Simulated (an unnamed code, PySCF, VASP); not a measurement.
# The cost of calculations on HF

The system is HF in a periodic box.

Cell: 2 atoms, edges of 11.306, 11.806 and 12.306 Å, angles of 90°. Single points, computed with the unnamed code. Settings: a 1×1×1 k mesh; no spin polarisation. Each run used one NVIDIA H100 GPU and 2 threads of an AMD EPYC 7R13 (Zen 3).

| Method | Basis | Gap (eV) | Largest force (eV/Å) | Notes |
| --- | --- | --- | --- | --- |
| PBE | PAW, 420 eV | 8.56 | 0.002 | also forces |
| revPBE-D3(BJ) | PAW, 420 eV | 8.45 | 0.010 | also forces |
| r²SCAN | PAW, 500 eV | 9.67 | 0.568 | also forces |
| HSE06-D3(BJ) | PAW, 420 eV | 10.67 | – |  |

No ratio to PBE is drawn for r²SCAN or HSE06-D3(BJ), since the runs differ in settings. From PBE to HSE06-D3(BJ) the gap goes from 8.56 to 10.67 eV.

Another structure of this composition: 2 atoms, edges of 10.000 Å, angles of 90°. Single points, computed with PySCF 2.14.0. Settings: Gaussian basis def2-svp (all-electron); a 1×1×1 k mesh; no spin polarisation; integrals read from an earlier run. Each run used 2 threads of an Intel Xeon at 2.7 GHz.

| Method | Gap (eV) | Correlation energy (eV/atom) | Notes |
| --- | --- | --- | --- |
| RPA@PBE | – | −3.911 | 1 frozen band |
| G₀W₀@PBE0 | 18.89 | – | 1 frozen band |

The 18.89 eV of G₀W₀@PBE0 is a quasiparticle gap; its starting point has 12.30 eV.

Another structure of this composition, at the start: 2 atoms, edges of 10.000, 10.500 and 11.000 Å, angles of 90°. Relaxations of the atoms, computed with VASP 6.6.1. Settings: plane waves to 520 eV with PAW (F, H); a 1×1×1 k mesh; no spin polarisation.

| Method | Gap (eV) | Wall time | Hardware |
| --- | --- | --- | --- |
| PBE | 8.48 | 3.3 min | 1 MPI rank, AMD EPYC 7R43 (Zen 3) |
| r²SCAN | 9.62 | 8.6 min | 1 MPI rank, Intel Xeon 6975P-C (Granite Rapids) |

No ratio is drawn from the two times, since the runs differ in hardware and settings. The gap is 1.14 eV wider with r²SCAN than with PBE.

Another structure of this composition, at the start: 2 atoms, edges of 11.000, 11.500 and 12.000 Å, angles of 90°. Relaxations of the atoms, run with VASP 6.6.1. Settings: plane waves to 520 eV with PAW (F, H); a 1×1×1 k mesh; no spin polarisation.

| Method | Gap (eV) | Wall time | Hardware |
| --- | --- | --- | --- |
| PBE | 8.50 | 3.1 min | 1 MPI rank, AMD EPYC 7R13 (Zen 3) |
| HSE06 | 10.67 | 2.8 min | 1 × NVIDIA H100 + 1 MPI rank, AMD EPYC 7R13 (Zen 3) |

No ratio is drawn from the two times, since the runs differ in hardware and settings. From PBE to HSE06 the gap goes from 8.50 to 10.67 eV. The time of HSE06 includes a first step with PBE, which took 17 s.

The G₀W₀@PBE0 run was launched with `OMP_NUM_THREADS=2 python -u run.py > log`.

Times are wall-clock times, each measured once on a shared host, where other jobs can slow it. Other jobs may have used the GPU too. Gaps lie between the cell's highest filled and lowest empty level on the k mesh. Results belong to these settings; their convergence is not shown here.
